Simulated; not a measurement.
# PtCu2: results and run times by method

PtCu2 has 3 atoms, and is taken here with a charge of −1 and with spin multiplicity 2. A run at the PBE0-D4/def2-TZVPD level (139 basis functions) finished in 8.0 s, on 4 threads of an Arm Neoverse V2, building on an earlier run. Every run below took under a minute.

Neighbour distances: Pt–Cu 2.35 Å, Cu–Cu 2.41 Å. Single points, run with an electronic-structure code. Settings: def2-TZVPD (139 functions); unrestricted; no search from other starts; core potential; started from an earlier run. Each run used 4 threads of an Arm Neoverse V2.

| Method | Energy (hartree) | Wall time |
| --- | --- | --- |
| PBE-D4 | −3400.03485 | 3.9 s |
| r²SCAN-D4 | −3400.48128 | 11 s |
| PBE0-D4 | −3399.94696 | 8.0 s |

No ratio to PBE-D4 is drawn for r²SCAN-D4 or PBE0-D4, because of a start from an earlier run. The highest filled level lies above zero in at least one run, where the extra charge is then held only by the finite basis.

The PBE0-D4 run was launched with `dft run in.yaml --threads 4 --pin off --events-out ev --progress --plain --max-ram 3916MiB`.

Each time is the wall time of a single run on a host shared with other jobs, which makes it rough. The times of the program are those of a development build of December 2026. Results belong to these settings; their convergence is not shown here.
